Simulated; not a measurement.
# How long does CCSD(T) take for CH4CaFN?

CH4CaFN has 8 atoms, and is taken here as neutral and with spin multiplicity 1. A run at the CCSD(T)/def2-TZVP level (153 basis functions) needed 43 s, on 2 threads of an Arm Neoverse V1. Every run below took under a minute.

Neighbour distances include: Ca–F 1.98 Å, Ca–N 2.14 Å, Ca–C 2.93 Å, C–N 1.44 Å. Single points, computed with an electronic-structure code. Each one ran with 2 threads of an Arm Neoverse V1.

| Method | Basis | Energy (hartree) | Correlation energy (hartree) | HOMO–LUMO gap (eV) | Dipole (D) | Wall time | Notes |
| --- | --- | --- | --- | --- | --- | --- | --- |
| PBE0 | def2-TZVPD (186 functions) | −872.47281 | – | 3.89 | 3.85 | 4.8 s | also forces |
| CCSD(T) | def2-TZVP (153 functions) | −871.90166 | −0.91207 | – | – | 43 s | 8 frozen orbitals |

No ratio is drawn from the two times, since the runs differ in settings.

Another geometry was used too. Neighbour distances include: Ca–F 1.87 Å, Ca–N 2.19 Å, Ca–C 2.98 Å, C–N 1.45 Å. Single point, run with an electronic-structure code. Settings: def2-SVP (86 functions); no search from other starts. r²SCAN-D4 took 1.7 s on 2 threads of an Arm Neoverse V1. Result: energy −872.38388 hartree.

The CCSD(T)/def2-TZVP run was launched with `dft run input.yaml --threads 2 --pin off --max-ram 4350MiB --events-out events.jsonl --progress --plain --runs-dir runs`.

Each time is the wall time of a single run on a host shared with other jobs, which makes it rough. The times of the program are those of a development build of December 2026. Unless noted, its times include a search for a lower state from other starts. The results hold for the settings shown, and need not be converged.
